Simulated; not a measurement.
# Si2NH7: results and run times by method

Si2NH7 has 10 atoms, and is taken here as neutral and with spin multiplicity 1. A run at the CCSD(T)/def2-TZVPP level (213 basis functions) finished in 67 s, on 2 threads of an Arm Neoverse V1. Every run below took under five minutes.

Neighbour distances: Si–N 1.59 Å, Si–H 1.48 to 1.49 Å, N–H 1.01 Å. No bond of normal length joins SiNH3 and SiH4, which come within 2.88 Å. Single points, computed with an electronic-structure code. Settings: def2-TZVPP (213 functions). Each one ran with 2 threads of an Arm Neoverse V1.
- PBE-D4: 2.4 s; energy −637.55087 hartree
- r²SCAN-D4: 5.5 s; energy −637.83744 hartree
- B3LYP-D4: 3.5 s; energy −637.99249 hartree
- PBE0-D4: 3.9 s; energy −637.61059 hartree, HOMO–LUMO gap 5.86 eV
- ωB97M-V: 11 s; energy −637.84185 hartree
- CCSD(T) (11 frozen orbitals): 67 s; energy −636.92366 hartree, correlation energy −0.55171 hartree

At the same numerical settings on the same kind of machine, ωB97M-V took about 4.6 times as long as PBE-D4, and CCSD(T) about 28 times. No ratio to PBE-D4 is drawn for r²SCAN-D4, because of possibly different loads on the hosts.

The CCSD(T) run was launched with `dft run in.yaml --threads 2 --pin off --events-out ev --progress --plain --max-ram 4352MiB`.

Times are wall-clock times, each measured once on a host shared with other jobs, which makes it rough. The times of the program are those of a development build of December 2026. Unless noted, its times include a search for a lower state from other starts. Results belong to these settings; their convergence is not shown here.
